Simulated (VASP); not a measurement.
# The cost of calculations on Sn11GeO24

The system is a supercell of composition Sn11GeO24. A run at the r²SCAN level (36 atoms, 3×3×2 k mesh) took 62 min in VASP, with 1 MPI rank on an AMD EPYC 9R45 (Zen 5).

Cell: 36 atoms, edges of 6.701, 6.701 and 9.559 Å, angles of 90°, 11.92 Å³ per atom. Single points with forces and stress, run with VASP 6.6.1. Settings: plane waves to 520 eV with PAW (Ge_d, O, Sn_d); a 3×3×2 k mesh; no spin polarisation.
- PBE (also fields on a grid): 27 min with 1 MPI rank on an Intel Xeon Platinum 8488C (Sapphire Rapids); gap 0.97 eV, pressure 7.2 GPa, largest force 0.033 eV/Å
- r²SCAN (also field gradients): 62 min with 1 MPI rank on an AMD EPYC 9R45 (Zen 5); gap 1.66 eV, pressure −0.3 GPa, largest force 0.055 eV/Å

No cost ratio is given, since the runs differ in hardware and settings. The gap is 0.69 eV wider with r²SCAN than with PBE. The time of r²SCAN includes a first step with PBE, which took 14 min.

Each step of the r²SCAN run was launched with `mpirun -np 1 vasp_std > vasp.out`.

Each time is the wall time of a single run on a host shared with other jobs, which makes it rough. Gaps lie between the cell's highest filled and lowest empty level on the k mesh. The results hold for the settings shown, and need not be converged.
